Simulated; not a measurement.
# What PBE and PBE0 cost for In2H6O6

In2H6O6 has 14 atoms, and is taken here as neutral and with spin multiplicity 3, which need not be its ground state. A run at the PBE0-D4/def2-TZVP level (322 basis functions) took 37 s, on 4 threads of an Arm Neoverse V1. Every run below took under a minute.

Neighbour distances: In–In 3.33 Å, In–O 2.02 to 2.19 Å, O–H 0.98 Å. Single points, computed with an electronic-structure code. Settings: def2-TZVP (322 functions); unrestricted; no search from other starts; core potential. Each run used 4 threads of an Arm Neoverse V1.

| Method | Energy (hartree) | Wall time | Notes |
| --- | --- | --- | --- |
| PBE-D4 | −835.00196 | 13 s | started from an earlier run |
| PBE0-D4 | −834.94352 | 37 s |  |

No ratio is drawn from the two times, since the runs differ in settings.

The PBE0-D4 run was launched with `dft run in.yaml --threads 4 --pin off --events-out ev --progress --plain --max-ram 4787MiB`.

Each time is the wall time of a single run on a shared host, where other jobs can slow it. The program was a development build of December 2026, and later builds may differ in speed. The results hold for the settings shown, and need not be converged.
